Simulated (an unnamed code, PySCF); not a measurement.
# Timings for C4H8O: r²SCANh and ωB97X

C4H8O (SMILES C[C](C)C=[OH+]) has 13 atoms, and is taken here with a charge of +1 and with spin multiplicity 2. A run at the ωB97X-D3(BJ)/def2-TZVP level (203 basis functions) took 32 s in PySCF, on 1 thread of an Arm Neoverse N1.

Neighbour distances: C–O 1.28 Å, C–C 1.42 to 1.48 Å, O–H 0.98 Å, C–H 1.10 to 1.11 Å. Single point, computed with PySCF 2.14.0 (with in-house routines). Settings: def2-TZVP (203 functions); unrestricted; density fitting. ωB97X-D3(BJ) took 32 s on 1 thread of an Arm Neoverse N1. Result: energy −232.33590 hartree.

Another geometry was used too. Neighbour distances: C–O 1.37 Å, C–C 1.33 to 1.49 Å, O–H 0.96 Å, C–H 1.09 to 1.10 Å. Single point with forces, run with the unnamed code. Settings: def2-mTZVPP (140 functions); unrestricted; r²SCANh. Result: energy −232.07845 hartree.

The r²SCANh/def2-mTZVPP run was launched with `dft run in.yaml --threads 4 --pin off --events-out ev --progress --plain --max-ram 10444MiB`.

Each time is the wall time of a single run on a host shared with other jobs, which makes it rough. The results hold for the settings shown, and need not be converged.
